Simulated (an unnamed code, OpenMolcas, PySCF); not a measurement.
C3H7NO at 18 levels of theory: results, times and hardware

C3H7NO (SMILES CN(C)C=O) has 12 atoms, and is taken here as neutral and with spin multiplicity 1. A run at the CCSD(T)/def2-TZVPP level (253 basis functions) took 2.2 min in the unnamed code, on 4 threads of an Arm Neoverse V2.

Neighbour distances: C–O 1.21 Å, C–N 1.35 to 1.44 Å, C–H 1.09 to 1.11 Å. Single points, computed with the unnamed code. Each run used 4 threads of an Arm Neoverse V2.

Method      Basis                       Energy (hartree)  Correlation energy (hartree)  HOMO–LUMO gap (eV)  Dipole (D)  Wall time  Notes
LDA         def2-TZVPP (253 functions)  −246.52185        –                             5.30                –           1.5 s
BLYP-D4     def2-TZVPP (253 functions)  −248.54060        –                             5.37                –           1.6 s
B97M-V      def2-TZVPP (253 functions)  −248.58009        –                             6.07                –           7.0 s
r²SCAN-D4   def2-TZVPP (253 functions)  −248.47266        –                             5.93                3.97        3.5 s      also forces
HSE06-D4    def2-TZVPP (253 functions)  −248.31537        –                             6.99                –           2.1 s
PBE0-D4     def2-TZVPP (253 functions)  −248.32917        –                             7.78                –           2.5 s
r²SCANh-D4  def2-TZVPP (253 functions)  −248.45913        –                             6.80                –           3.3 s
PBE-QIDH    def2-TZVPP (253 functions)  −248.28530        –                             –                   –           4.2 s      5 frozen orbitals
MP2         def2-QZVPP (495 functions)  −248.11845        −1.01500                      –                   –           19 s       5 frozen orbitals
RPA@PBE     def2-TZVPP (253 functions)  −248.56240        −1.52835                      –                   –           4.1 s      5 frozen orbitals
CCSD(T)     def2-TZVPP (253 functions)  −248.11383        −1.02197                      –                   –           2.2 min    5 frozen orbitals

With matching settings and hardware, PBE-QIDH/def2-TZVPP took about 2.8 times as long as LDA/def2-TZVPP, RPA@PBE/def2-TZVPP about 2.8 times and CCSD(T)/def2-TZVPP about 88 times. No ratio to LDA/def2-TZVPP is drawn for r²SCAN-D4/def2-TZVPP or MP2/def2-QZVPP, since the runs differ in settings.

Neighbour distances: C–O 1.21 Å, C–N 1.35 to 1.44 Å, C–H 1.09 to 1.11 Å. Single points, run with OpenMolcas 26.06. Settings: 6-31G* (84 functions). Each one ran with 1 thread of an Arm Neoverse V2.

Method   Energy (hartree)  Correlation energy (hartree)  HOMO–LUMO gap (eV)  Dipole (D)  Notes
PBE      −248.19802        –                             5.54                3.68        also forces
r²SCAN   −248.35920        –                             6.14                3.82        also forces
HF       −246.98865        –                             15.69               4.12        also forces
PBE0     −248.21907        –                             8.08                3.84        also forces
B2PLYP   −248.23110        –                             –                   –           5 frozen orbitals
MP2      −247.70721        −0.71856                      –                   –           5 frozen orbitals
CCSD(T)  −247.77067        −0.78202                      –                   –           5 frozen orbitals

MP2 gives 92 % of the correlation energy of CCSD(T).

Neighbour distances: C–O 1.21 Å, C–N 1.35 to 1.44 Å, C–H 1.09 to 1.11 Å. NMR calculations, computed with PySCF 2.14.0 (with in-house routines). Settings: pcSseg-2 (278 functions); density fitting. Each run used 2 threads of an Intel Xeon at 2.5 GHz.

Method   Mean C shielding (ppm)  Mean H shielding (ppm)  HOMO–LUMO gap (eV)
KT3      109.1                   27.99                   5.47
ωB97X-D  106.2                   28.04                   11.04

At the same numerical settings on the same kind of machine, ωB97X-D took about as long as KT3.

The CCSD(T)/def2-TZVPP run was launched with:
    dft run in.yaml --threads 4 --pin off --events-out ev --progress --plain --max-ram 10444MiB

Each time is the wall time of a single run on a host shared with other jobs, which makes it rough. The times of the unnamed code are those of a development build of December 2026. Unless noted, its times include a search for a lower state from other starts. Results belong to these settings; their convergence is not shown here.
